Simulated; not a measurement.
# Timings for C3H3BClNO: r²SCAN, CCSD(T) and more

C3H3BClNO (SMILES Bc1ncoc1Cl) has 10 atoms, and is taken here as neutral and with spin multiplicity 1. A run at the CCSD(T)/def2-SVP level (117 basis functions) finished in 9.3 s, on 2 threads of an Intel Xeon 6975P-C (Granite Rapids). Every run below took under ten seconds.

Neighbour distances include: C–Cl 1.70 Å, C–O 1.35 to 1.39 Å, C–N 1.29 to 1.41 Å, C–C 1.40 Å. Single points, run with an electronic-structure code. Each run used 2 threads of an Intel Xeon 6975P-C (Granite Rapids).

| Method | Basis | Energy (hartree) | Correlation energy (hartree) | Wall time | Notes |
| --- | --- | --- | --- | --- | --- |
| MP2 | def2-TZVPP (270 functions) | −730.09293 | −1.18006 | 6.3 s | 11 frozen orbitals |
| CCSD(T) | def2-SVP (117 functions) | −729.46117 | −1.01802 | 9.3 s | 11 frozen orbitals |

No cost ratio is given, since the runs differ in settings.

Another geometry was used too. Neighbour distances include: C–Cl 1.69 Å, C–O 1.35 Å, C–N 1.28 to 1.38 Å, C–C 1.38 Å. Single point, computed with an electronic-structure code. Settings: def2-SVP (117 functions); no search from other starts. r²SCAN-D4 took 1.1 s on 2 threads of an Intel Xeon 6975P-C (Granite Rapids). Result: energy −730.58081 hartree, HOMO–LUMO gap 3.94 eV.

The CCSD(T)/def2-SVP run was launched with `dft run input.yaml --threads 2 --pin off --max-ram 5220MiB --events-out events.jsonl --progress --plain --runs-dir runs`.

Times are wall-clock times, each measured once on a host shared with other jobs, which makes it rough. The program was a development build of December 2026, and later builds may differ in speed. Unless noted, its times include a search for a lower state from other starts. The results hold for the settings shown, and need not be converged.
